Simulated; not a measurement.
# How long does CCSD(T) take for C2H6GeS?

C2H6GeS (SMILES C=[C](S)[GeH3]) has 10 atoms, and is taken here as neutral and with spin multiplicity 1. A run at the CCSD(T)/def2-TZVPP level (236 basis functions) finished in 2.1 min, on 4 threads of an Arm Neoverse V2. Every run below took under five minutes.

Neighbour distances include: Ge–C 1.95 Å, C–S 1.76 Å, C–C 1.33 Å, Ge–H 1.54 Å. Single points, run with an electronic-structure code. Each run used 4 threads of an Arm Neoverse V2.

| Method | Basis | Energy (hartree) | Correlation energy (hartree) | HOMO–LUMO gap (eV) | Dipole (D) | Wall time | Notes |
| --- | --- | --- | --- | --- | --- | --- | --- |
| PBE-D4 | def2-TZVPP (236 functions) | −2554.43101 | – | 4.21 | 0.74 | 2.4 s | also forces |
| r²SCAN-D4 | def2-TZVPP (236 functions) | −2554.93866 | – | 4.59 | 0.82 | 4.5 s | also forces |
| PBE0-D4 | def2-TZVPP (236 functions) | −2554.52841 | – | 6.23 | – | 2.9 s |  |
| ωB97M-V | def2-TZVPP (236 functions) | −2554.83521 | – | 10.41 | 0.85 | 11 s | also forces |
| ωB97X-V | def2-TZVPP (236 functions) | −2554.74885 | – | 10.66 | – | 7.5 s |  |
| B2PLYP | def2-TZVPP (236 functions) | −2554.45047 | – | – | – | 5.0 s | 16 frozen orbitals |
| MP2 | def2-QZVPP (453 functions) | −2553.25746 | −1.06811 | – | – | 22 s | 16 frozen orbitals |
| CCSD(T) | def2-TZVPP (236 functions) | −2552.97838 | −0.84601 | – | – | 2.1 min | 16 frozen orbitals |

At the same numerical settings on the same kind of machine, r²SCAN-D4/def2-TZVPP took about 1.9 times as long as PBE-D4/def2-TZVPP, and ωB97M-V/def2-TZVPP about 4.7 times. No ratio to PBE-D4/def2-TZVPP is drawn for the other higher levels, since the runs differ in settings.

The CCSD(T)/def2-TZVPP run was launched with `dft run in.yaml --threads 4 --pin off --events-out ev --progress --plain --max-ram 10444MiB`.

Times are wall-clock times, each measured once on a host shared with other jobs, which makes it rough. The times of the program are those of a development build of December 2026. Unless noted, its times include a search for a lower state from other starts. Results belong to these settings; their convergence is not shown here.
